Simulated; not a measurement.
# The cost of calculations on InSiNH4Cl

InSiNH4Cl has 8 atoms, and is taken here with a charge of +1 and with spin multiplicity 1. A run at the r²SCAN-D4/def2-SVP level (96 basis functions) needed 5.7 s, on 1 thread of an AMD EPYC (Zen 3). Every run below took under ten seconds.

Neighbour distances: In–Cl 2.48 Å, Si–N 1.65 Å, Si–H 1.45 Å, N–H 1.01 to 1.07 Å. No bond of normal length joins InCl and SiNH4, which come within 1.88 Å. Single points, run with an electronic-structure code. Each run used 1 thread of an AMD EPYC (Zen 3).
- r²SCAN-D4 (def2-SVP, 96 functions; no search from other starts; core potential): 5.7 s; energy −996.51096 hartree, HOMO–LUMO gap 2.34 eV
- HF (STO-3G, 54 functions): 2.0 s; energy −6479.02939 hartree

No ratio is drawn from the two times, since the runs differ in settings.

The r²SCAN-D4/def2-SVP run was launched with `dft run input.yaml --threads 1 --pin off --max-ram 2610MiB --events-out events.jsonl --progress --plain --runs-dir runs`.

Times are wall-clock times, each measured once on a host shared with other jobs, which makes it rough. The program was a development build of December 2026, and later builds may differ in speed. Unless noted, its times include a search for a lower state from other starts. Results belong to these settings; their convergence is not shown here.
